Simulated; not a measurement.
# What PBE and PBE0 cost for AlNH3Cl3

AlNH3Cl3 has 8 atoms, and is taken here as neutral and with spin multiplicity 3, which need not be its ground state. A run at the PBE0-D4/def2-TZVP level (197 basis functions) took 8.5 s, on 4 threads of an Arm Neoverse V1. Every run below took under ten seconds.

Neighbour distances: Al–Cl 2.12 Å, Al–N 2.01 Å, N–H 1.02 Å. Single points, computed with an electronic-structure code. Settings: def2-TZVP (197 functions); unrestricted; no search from other starts. Each run used 4 threads of an Arm Neoverse V1.
- PBE-D4 (started from an earlier run): 4.1 s; energy −1678.93459 hartree
- r²SCAN-D4 (started from an earlier run): 9.5 s; energy −1679.54083 hartree
- PBE0-D4: 8.5 s; energy −1679.04805 hartree

No ratio to PBE-D4 is drawn for r²SCAN-D4 or PBE0-D4, because of different settings or a start from an earlier run.

The PBE0-D4 run was launched with `dft run in.yaml --threads 4 --pin off --events-out ev --progress --plain --max-ram 3916MiB`.

Each time is the wall time of a single run on a shared host, where other jobs can slow it. The program was a development build of December 2026, and later builds may differ in speed. The results hold for the settings shown, and need not be converged.
